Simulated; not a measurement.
# What PBE0 and CCSD(T) cost for CHCaFSi

CHCaFSi (SMILES F[Si]1=[CH][Ca]1) has 5 atoms, and is taken here as neutral and with spin multiplicity 1. A run at the CCSD(T)/def2-TZVPP level (154 basis functions) needed 37 s, on 2 threads of an Arm Neoverse V1.

Neighbour distances include: Ca–Si 2.64 Å, Ca–C 2.22 Å, Si–F 1.65 Å, Si–C 1.76 Å. Single points, run with an electronic-structure code. Hardware for each run: 2 threads of an Arm Neoverse V1.

| Method | Basis | Energy (hartree) | Correlation energy (hartree) | HOMO–LUMO gap (eV) | Dipole (D) | Wall time | Notes |
| --- | --- | --- | --- | --- | --- | --- | --- |
| PBE0 | def2-TZVPD (165 functions) | −1105.23858 | – | 3.14 | 9.62 | 5.1 s | also forces |
| CCSD(T) | def2-TZVPP (154 functions) | −1104.40109 | −0.79384 | – | – | 37 s | 12 frozen orbitals |

No ratio is drawn from the two times, since the runs differ in settings.

The CCSD(T)/def2-TZVPP run was launched with `dft run input.yaml --threads 2 --pin off --max-ram 4350MiB --events-out events.jsonl --progress --plain --runs-dir runs`.

Each time is the wall time of a single run on a shared host, where other jobs can slow it. The times of the program are those of a development build of December 2026. Unless noted, its times include a search for a lower state from other starts. The results hold for the settings shown, and need not be converged.
